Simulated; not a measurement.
# Timings for CH6FNSi2: BLYP, CCSD(T) and more

CH6FNSi2 (SMILES F[SiH]1NC[SiH2]1) has 11 atoms, and is taken here as neutral and with spin multiplicity 1. A run at the CCSD(T)/def2-TZVPP level (261 basis functions) finished in 3.2 min, on 4 threads of an Arm Neoverse V1.

Neighbour distances include: Si–Si 2.32 Å, Si–F 1.61 Å, Si–N 1.71 Å, Si–C 1.92 Å. Single points, run with an electronic-structure code. Each one ran with 4 threads of an Arm Neoverse V1.

| Method | Basis | Energy (hartree) | Correlation energy (hartree) | HOMO–LUMO gap (eV) | Dipole (D) | Wall time | Notes |
| --- | --- | --- | --- | --- | --- | --- | --- |
| BLYP-D4 | def2-TZVPP (261 functions) | −775.42580 | – | 5.10 | – | 2.6 s |  |
| revPBE-D4 | def2-TZVPP (261 functions) | −775.30283 | – | 5.12 | – | 2.6 s |  |
| B97M-V | def2-TZVPP (261 functions) | −775.27149 | – | 5.55 | – | 12 s |  |
| r²SCAN-D4 | def2-TZVPP (261 functions) | −775.31695 | – | 5.61 | 1.95 | 6.5 s | also forces |
| HF | 6-31++G** (134 functions) | −773.15567 | – | – | 2.03 | 0.55 s | density fitting; also forces |
| CAM-B3LYP-D4 | def2-TZVPP (261 functions) | −775.41561 | – | 9.63 | – | 4.4 s |  |
| HSE06-D4 | def2-TZVPP (261 functions) | −774.99795 | – | 6.48 | – | 4.4 s |  |
| PBE0-D4 | def2-TZVPP (261 functions) | −775.02104 | – | 7.26 | – | 3.9 s |  |
| PBE-QIDH | def2-TZVPP (261 functions) | −774.81885 | – | – | – | 7.0 s | 13 frozen orbitals |
| MP2 | def2-QZVPP (491 functions) | −774.24673 | −0.93479 | – | – | 27 s | 13 frozen orbitals |
| RPA@PBE | def2-TZVPP (261 functions) | −774.64860 | −1.43202 | – | – | 6.5 s | 13 frozen orbitals |
| CCSD(T) | def2-TZVPP (261 functions) | −774.22727 | −0.94289 | – | – | 3.2 min | 13 frozen orbitals |

With matching settings and hardware, PBE-QIDH/def2-TZVPP took about 2.7 times as long as BLYP-D4/def2-TZVPP, RPA@PBE/def2-TZVPP about 2.5 times and CCSD(T)/def2-TZVPP about 75 times. No ratio to BLYP-D4/def2-TZVPP is drawn for r²SCAN-D4/def2-TZVPP or MP2/def2-QZVPP, since the runs differ in settings.

The CCSD(T)/def2-TZVPP run was launched with `dft run in.yaml --threads 4 --pin off --events-out ev --progress --plain --max-ram 10444MiB`.

Each time is the wall time of a single run on a shared host, where other jobs can slow it. The times of the program are those of a development build of December 2026. Unless noted, its times include a search for a lower state from other starts. The results hold for the settings shown, and need not be converged.
